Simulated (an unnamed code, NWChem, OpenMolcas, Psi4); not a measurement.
# What PBE and CCSDT(Q) cost for GaNH3

GaNH3 has 5 atoms, and is taken here with a charge of +1 and with spin multiplicity 1. A run at the CCSDT(Q)/cc-pVTZ level (115 basis functions) finished in 8.0 s in the unnamed code, on one NVIDIA H100 GPU and 2 threads of an AMD EPYC 7R13 (Zen 3).

Neighbour distances: Ga–N 1.83 Å, Ga–H 1.59 Å, N–H 1.01 Å. Single points, computed with the unnamed code.

| Method | Basis | Energy (hartree) | Correlation energy (hartree) | HOMO–LUMO gap (eV) | Wall time | Hardware | Notes |
| --- | --- | --- | --- | --- | --- | --- | --- |
| PBE | cc-pVDZ (56 functions) | −1980.69326 | – | 1.03 | 1.8 s | 1 thread, Arm Neoverse V2 |  |
| r²SCAN | cc-pVDZ (56 functions) | −1981.00604 | – | – | 4.0 s | 1 thread, Arm Neoverse V2 |  |
| HF | def2-SVP (61 functions) | −1978.85393 | – | 9.53 | 0.33 s | 1 thread, Arm Neoverse V2 | no search from other starts |
| B3LYP | cc-pVDZ (56 functions) | −1981.10483 | – | – | 1.1 s | 1 thread, Arm Neoverse V2 |  |
| HSE06 | cc-pVDZ (56 functions) | −1980.73183 | – | – | 1.3 s | 1 thread, Arm Neoverse V2 |  |
| ωB97M-V | cc-pVDZ (56 functions) | −1980.92268 | – | 7.53 | 4.5 s | 1 thread, Arm Neoverse V2 |  |
| B2PLYP | cc-pVDZ (56 functions) | −1980.58291 | – | – | 2.0 s | 1 thread, Arm Neoverse V2 | 15 frozen orbitals |
| RPA@PBE | cc-pVDZ (56 functions) | −1979.47082 | −0.39030 | – | 3.1 s | 1 thread, Arm Neoverse V2 | 15 frozen orbitals |
| CCSD | cc-pVDZ (56 functions) | −1979.37936 | −0.26641 | – | 0.93 s | 1 thread, Arm Neoverse V2 | 10 frozen orbitals |
| CCSD(T) | cc-pVDZ (56 functions) | −1979.36874 | −0.25579 | – | 0.81 s | 1 thread, Arm Neoverse V2 | 15 frozen orbitals |
| CCSD(T) | cc-pVTZ (115 functions) | −1979.51391 | −0.30679 | – | 16 s | 1 thread, AMD EPYC 7R13 (Zen 3) | 15 frozen orbitals; also forces |
| CCSDT | 6-31G* (56 functions) | −1979.09456 | −0.24108 | – | 21 s | 1 thread, Arm Neoverse V2 | 15 frozen orbitals; also forces |
| CCSDT(Q) | cc-pVDZ (56 functions) | −1979.37018 | −0.25722 | – | 6.5 s | 1 thread, Arm Neoverse V2 | 15 frozen orbitals |
| CCSDT(Q) | cc-pVTZ (115 functions) | −1979.51503 | −0.30791 | – | 8.0 s | 1 × NVIDIA H100 + 2 threads, AMD EPYC 7R13 (Zen 3) | 15 frozen orbitals |

At the same numerical settings on the same kind of machine, B2PLYP/cc-pVDZ took about 1.2 times as long as PBE/cc-pVDZ, RPA@PBE/cc-pVDZ about 1.8 times and CCSDT(Q)/cc-pVDZ about 3.7 times. No ratio to PBE/cc-pVDZ is drawn for some of the others, because of different hardware or settings or a very short run. CCSDT(Q)/cc-pVTZ lies 1.12 millihartree below CCSD(T)/cc-pVTZ.

Neighbour distances: Ga–N 1.83 Å, Ga–H 1.59 Å, N–H 1.01 Å. Single points, computed with Psi4 1.11. Settings: def2-TZVP (97 functions).

| Method | Energy (hartree) | Correlation energy (hartree) | HOMO–LUMO gap (eV) | Hardware | Notes |
| --- | --- | --- | --- | --- | --- |
| PBE | −1980.75243 | – | 1.09 | 1 thread, AMD EPYC 9R45 (Zen 5) | also forces |
| M06-L | −1981.05144 | – | 1.38 | 1 thread, Intel Xeon Platinum 8259CL (Cascade Lake) |  |
| HF | −1979.16984 | – | 9.54 | 1 thread, Intel Xeon Platinum 8259CL (Cascade Lake) |  |
| PBE0 | −1980.79142 | – | 3.24 | 1 thread, Intel Xeon Platinum 8259CL (Cascade Lake) |  |
| B2PLYP | −1980.70056 | – | – | 1 thread, AMD EPYC 7R43 (Zen 3) | 10 frozen orbitals; density fitting for correlation |
| MP2 | −1979.58265 | −0.41281 | – | 1 thread, Intel Xeon Platinum 8259CL (Cascade Lake) | 10 frozen orbitals |
| MP3 | −1979.57930 | −0.40946 | – | 1 thread, Intel Xeon Platinum 8259CL (Cascade Lake) | 10 frozen orbitals |
| CCSD | −1979.59194 | −0.42209 | – | 1 thread, AMD EPYC 7R43 (Zen 3) | 10 frozen orbitals |

MP2 gives 98 % of the correlation energy of CCSD.

The geometry is the same as just above. Single points, run with OpenMolcas 26.06. Settings: def2-TZVP (97 functions). Each one ran with 1 thread of an Intel Xeon Platinum 8259CL (Cascade Lake).

| Method | Energy (hartree) | Correlation energy (hartree) | HOMO–LUMO gap (eV) | Notes |
| --- | --- | --- | --- | --- |
| PBE | −1980.75244 | – | 1.09 |  |
| r²SCAN | −1981.06494 | – | 1.52 |  |
| HF | −1979.16984 | – | 9.54 |  |
| PBE0 | −1980.79142 | – | 3.24 |  |
| B2PLYP | −1980.70057 | – | – | 10 frozen orbitals |
| MP2 | −1979.58265 | −0.41281 | – | 10 frozen orbitals |
| CCSD(T) | −1979.60900 | −0.43915 | – | 10 frozen orbitals; Cholesky decomposition |

The geometry is the same as just above. Single points, computed with NWChem 7.3.0. Settings: def2-TZVP (97 functions). Each one ran with 1 thread of an Intel Xeon 6975P-C (Granite Rapids).

| Method | Energy (hartree) | Correlation energy (hartree) | Notes |
| --- | --- | --- | --- |
| PBE | −1980.75243 | – |  |
| HF | −1979.16984 | – |  |
| B3LYP | −1981.16440 | – |  |
| MP2 | −1979.58265 | −0.41281 | 10 frozen orbitals |
| CCSD(T) | −1979.60900 | −0.43915 | 10 frozen orbitals |

MP2 gives 94 % of the correlation energy of CCSD(T).

The CCSDT(Q)/cc-pVTZ run was launched with `dft run in.yaml --threads 2 --pin off --events-out ev --progress --plain --max-ram 24576MiB --backend cuda --devices 0, --max-vram 18GiB`.

Times are wall-clock times, each measured once on a shared host, where other jobs can slow it. Other jobs may have used the GPU too. The unnamed code was a development build of December 2026, and later builds may differ in speed. Unless noted, its times include a search for a lower state from other starts. Results belong to these settings; their convergence is not shown here.
